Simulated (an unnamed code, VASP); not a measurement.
# Cd47Se48: PBEsol and HSE06

The system is a supercell of composition Cd47Se48. A run at the HSE06 level (95 atoms, 1×1×1 shifted k mesh) needed 3.2 min in the unnamed code, on one NVIDIA GB200 GPU and 8 threads of an Arm Neoverse V2.

Cell: 95 atoms, edges of 12.907, 14.903 and 14.042 Å, angles of 90°, 28.43 Å³ per atom. Single point with forces, populations and analysis of states, run with the unnamed code. Settings: plane waves to 420 eV with PAW; a 1×1×1 shifted k mesh; no spin polarisation; symmetry off. HSE06 took 3.2 min on one NVIDIA GB200 GPU and 8 threads of an Arm Neoverse V2. Result: largest force 0.090 eV/Å.

At one k point in this cell, the results of HSE06 may be off.

The cell is the same as above. Single point with forces, stress and fields on a grid, run with VASP 6.6.1. Settings: plane waves to 400 eV with PAW (Cd, Se); a 1×1×1 shifted k mesh; no spin polarisation; symmetry off. Result: pressure −0.6 GPa, largest force 0.060 eV/Å.

The HSE06 run was launched with `dft run in.yaml --threads 8 --pin off --max-ram 118750MiB --runs-dir r --events-out ev --progress --plain --backend cuda --devices 0, --max-vram 170GiB`.

Times are wall-clock times, each measured once on a host shared with other jobs, which makes it rough. Other jobs may have used the GPU too. The times of the unnamed code are those of a development build of December 2026. The results hold for the settings shown, and need not be converged.
